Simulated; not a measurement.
# Ga2N2F2: results and run times by method

Ga2N2F2 has 6 atoms, and is taken here as neutral and with spin multiplicity 1. A run at the r²SCAN-D4/def2-SVP level (120 basis functions) finished in 1.2 s, on 2 threads of an Intel Xeon 6975P-C (Granite Rapids). Every run below took under ten seconds.

Neighbour distances: Ga–F 2.13 to 2.21 Å, Ga–N 2.40 Å, N–N 1.10 Å. Single points, run with an electronic-structure code. Hardware for each run: 2 threads of an Intel Xeon 6975P-C (Granite Rapids).
- r²SCAN-D4 (def2-SVP, 120 functions; no search from other starts): 1.2 s; energy −4158.13423 hartree, HOMO–LUMO gap 3.51 eV
- HF (STO-3G, 56 functions): 3.3 s; energy −4105.22574 hartree

No cost ratio is given, since the runs differ in settings.

The r²SCAN-D4/def2-SVP run was launched with `dft run input.yaml --threads 2 --pin off --max-ram 4350MiB --events-out events.jsonl --progress --plain --runs-dir runs`.

Each time is the wall time of a single run on a shared host, where other jobs can slow it. The times of the program are those of a development build of December 2026. Unless noted, its times include a search for a lower state from other starts. Results belong to these settings; their convergence is not shown here.
